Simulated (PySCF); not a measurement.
C8H10OS at 2 levels of theory: results, times and hardware

C8H10OS (SMILES CO[C]1C=CC=CC1=[S+]C) has 20 atoms, and is taken here with a charge of +1 and with spin multiplicity 2. A run at the ωB97X-D3(BJ)/ma-def2-SVP level (234 basis functions) took 76 s in PySCF, on 1 thread of an Intel Xeon Platinum 8488C (Sapphire Rapids).

Neighbour distances: C–S 1.71 to 1.79 Å, C–O 1.32 to 1.42 Å, C–C 1.37 to 1.44 Å, C–H 1.09 to 1.10 Å. Single points, run with PySCF 2.14.0 (with in-house routines). Settings: unrestricted; density fitting. Each one ran with 1 thread of an Intel Xeon Platinum 8488C (Sapphire Rapids).

Method        Basis                        Energy (hartree)  Wall time
BP86-D3(BJ)   6-31G (114 functions)        −783.93065        38 s
ωB97X-D3(BJ)  ma-def2-SVP (234 functions)  −783.78784        76 s

No cost ratio is given, since the runs differ in settings.

Times are wall-clock times, each measured once on a host shared with other jobs, which makes it rough. Results belong to these settings; their convergence is not shown here.
